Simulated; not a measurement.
# Cu2Se3: results and run times by method

Cu2Se3 has 5 atoms, and is taken here with a charge of +1 and with spin multiplicity 2. A run at the PBE0-D4/def2-TZVP level (234 basis functions) needed 22 s, on 4 threads of an Arm Neoverse V2. Every run below took under a minute.

Neighbour distances: Se–Se 2.47 Å, Cu–Se 2.39 to 2.74 Å, Cu–Cu 2.50 Å. Single points, run with an electronic-structure code. Settings: def2-TZVP (234 functions); unrestricted; no search from other starts. Hardware for each run: 4 threads of an Arm Neoverse V2.
- PBE-D4 (started from an earlier run): 12 s; energy −10484.04294 hartree
- r²SCAN-D4 (started from an earlier run): 26 s; energy −10485.52783 hartree
- PBE0-D4: 22 s; energy −10484.24425 hartree

No ratio to PBE-D4 is drawn for r²SCAN-D4 or PBE0-D4, because of different settings or a start from an earlier run.

The PBE0-D4 run was launched with `dft run in.yaml --threads 4 --pin off --events-out ev --progress --plain --max-ram 4787MiB`.

Each time is the wall time of a single run on a host shared with other jobs, which makes it rough. The program was a development build of December 2026, and later builds may differ in speed. Results belong to these settings; their convergence is not shown here.
